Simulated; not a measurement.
# How long does MP2 take for Cr4N4?

Cr4N4 has 8 atoms, and is taken here as neutral and with spin multiplicity 1. A run at the MP2/def2-TZVP level (304 basis functions) needed 5.2 min, on 4 threads of an Arm Neoverse V1, building on an earlier run. Every run below took under ten minutes.

Neighbour distances: Cr–Cr 2.00 to 2.76 Å, Cr–N 1.69 to 2.61 Å, N–N 1.28 Å. Single points, run with an electronic-structure code. Each run used 4 threads of an Arm Neoverse V1.

| Method | Basis | Energy (hartree) | Correlation energy (hartree) | HOMO–LUMO gap (eV) | Wall time | Notes |
| --- | --- | --- | --- | --- | --- | --- |
| PBE-D4 | def2-TZVP (304 functions) | −4395.93643 | – | 0.56 | 13 s | no search from other starts; started from an earlier run |
| r²SCAN-D4 | def2-TZVP (304 functions) | −4396.74284 | – | 0.74 | 26 s | no search from other starts; started from an earlier run |
| HF | STO-3G (92 functions) | −4343.79353 | – | 8.15 | 6.5 s | no search from other starts |
| BHLYP-D4 | def2-TZVP (304 functions) | −4396.20325 | – | 4.52 | 2.0 min | no search from other starts; started from an earlier run |
| PBE0-D4 | def2-TZVP (304 functions) | −4395.65369 | – | 2.44 | 52 s | no search from other starts; started from an earlier run |
| PBE-QIDH | STO-3G (92 functions) | −4347.65429 | – | – | 34 s | 24 frozen orbitals; also forces |
| MP2 | def2-TZVP (304 functions) | −4393.03393 | −2.85276 | – | 5.2 min | 24 frozen orbitals; no search from other starts; started from an earlier run |

No ratio to PBE-D4/def2-TZVP is drawn for the higher levels, because of different settings or a start from an earlier run.

The MP2/def2-TZVP run was launched with `dft run in.yaml --threads 4 --pin off --events-out ev --progress --plain --max-ram 6963MiB`.

Each time is the wall time of a single run on a shared host, where other jobs can slow it. The program was a development build of December 2026, and later builds may differ in speed. Unless noted, its times include a search for a lower state from other starts. Results belong to these settings; their convergence is not shown here.
